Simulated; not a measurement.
# What PBE and CCSD(T) cost for C2H9GeN

C2H9GeN (SMILES [CH3][GeH2][CH2]N) has 13 atoms, and is taken here as neutral and with spin multiplicity 1. A run at the CCSD(T)/def2-TZVPP level (267 basis functions) finished in 5.0 min, on 4 threads of an Arm Neoverse V1.

Neighbour distances include: Ge–C 1.96 to 1.97 Å, C–N 1.46 Å, Ge–H 1.54 to 1.55 Å, N–H 1.01 Å. Single points, computed with an electronic-structure code. Each one ran with 4 threads of an Arm Neoverse V1.

| Method | Basis | Energy (hartree) | Correlation energy (hartree) | HOMO–LUMO gap (eV) | Dipole (D) | Wall time | Notes |
| --- | --- | --- | --- | --- | --- | --- | --- |
| PBE-D4 | def2-TZVPP (267 functions) | −2212.93140 | – | 5.38 | 1.63 | 2.9 s | also forces |
| r²SCAN-D4 | def2-TZVPP (267 functions) | −2213.33737 | – | 6.27 | 1.65 | 5.5 s | also forces |
| PBE0-D4 | def2-TZVPP (267 functions) | −2213.00816 | – | 7.65 | – | 3.4 s |  |
| ωB97M-V | def2-TZVPP (267 functions) | −2213.22980 | – | 11.51 | 1.64 | 14 s | also forces |
| ωB97X-V | def2-TZVPP (267 functions) | −2213.20017 | – | 12.01 | – | 9.0 s |  |
| B2PLYP | def2-TZVPP (267 functions) | −2212.93421 | – | – | – | 6.5 s | 12 frozen orbitals |
| MP2 | def2-QZVPP (530 functions) | −2212.02543 | −1.14188 | – | – | 32 s | 12 frozen orbitals |
| CCSD(T) | def2-TZVPP (267 functions) | −2211.74944 | −0.91449 | – | – | 5.0 min | 12 frozen orbitals |

On like hardware and at like settings, r²SCAN-D4/def2-TZVPP took about 1.9 times as long as PBE-D4/def2-TZVPP, and ωB97M-V/def2-TZVPP about 4.6 times. No ratio to PBE-D4/def2-TZVPP is drawn for the other higher levels, since the runs differ in settings.

The CCSD(T)/def2-TZVPP run was launched with `dft run in.yaml --threads 4 --pin off --events-out ev --progress --plain --max-ram 10444MiB`.

Times are wall-clock times, each measured once on a host shared with other jobs, which makes it rough. The program was a development build of December 2026, and later builds may differ in speed. Unless noted, its times include a search for a lower state from other starts. Results belong to these settings; their convergence is not shown here.
